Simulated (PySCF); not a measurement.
# How long does B3LYP take for C4H9ClGe?

C4H9ClGe (SMILES CC(Cl)=[C](C)[GeH3]) has 15 atoms, and is taken here as neutral and with spin multiplicity 1. A run at the B3LYP/def2-SVP level (151 basis functions) took 9.5 s in PySCF, on 1 thread of an Arm Neoverse V2. Every run below took under a minute.

Neighbour distances include: Ge–C 1.96 Å, C–Cl 1.73 Å, C–C 1.33 to 1.50 Å, Ge–H 1.49 to 1.50 Å. Single point, computed with PySCF 2.14.0 (with in-house routines). Settings: def2-SVP (151 functions); density fitting; continuum solvent, acetone. B3LYP took 9.5 s on 1 thread of an Arm Neoverse V2. Result: energy −2694.55454 hartree, HOMO–LUMO gap 6.29 eV, dipole 2.69 D.

The geometry is the same as above. NMR calculation, computed with PySCF 2.14.0 (with in-house routines). Settings: pcSseg-1 (178 functions); density fitting; continuum solvent, acetone. KT3 took 16 s on 1 thread of an Arm Neoverse V2. Result: mean C shielding 105.9 ppm, mean H shielding 29.03 ppm, HOMO–LUMO gap 4.74 eV.

Times are wall-clock times, each measured once on a shared host, where other jobs can slow it. The results hold for the settings shown, and need not be converged.
